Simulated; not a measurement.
BSiNH6O at 3 levels of theory: results, times and hardware

BSiNH6O has 10 atoms, and is taken here with a charge of +1 and with spin multiplicity 2. A run at the B2PLYP/def2-SVPD level (135 basis functions) took 24 s, on 2 threads of an AMD EPYC 9R14 (Zen 4). Every run below took under a minute.

Neighbour distances include: Si–O 1.66 Å, B–Si 2.02 Å, B–N 1.39 Å, Si–H 1.49 to 1.50 Å. Single points, computed with an electronic-structure code. Settings: unrestricted. Each run used 2 threads of an AMD EPYC 9R14 (Zen 4).

Method              Basis                       Energy (hartree)  Wall time  Notes
B3LYP5              def2-TZVPD (211 functions)  −447.60914        8.5 s
revPBE0-D3(BJ)-ATM  6-31G* (72 functions)       −447.50059        4.8 s
B2PLYP              def2-SVPD (135 functions)   −447.16615        24 s       8 frozen orbitals; no search from other starts; density fitting; also forces

No ratio to B3LYP5/def2-TZVPD is drawn for B2PLYP/def2-SVPD, since the runs differ in settings.

The B2PLYP/def2-SVPD run was launched with:
    dft run in.yaml --threads 2 --pin off --events-out ev --progress --plain --max-ram 4352MiB

Times are wall-clock times, each measured once on a host shared with other jobs, which makes it rough. The program was a development build of December 2026, and later builds may differ in speed. Unless noted, its times include a search for a lower state from other starts. The results hold for the settings shown, and need not be converged.
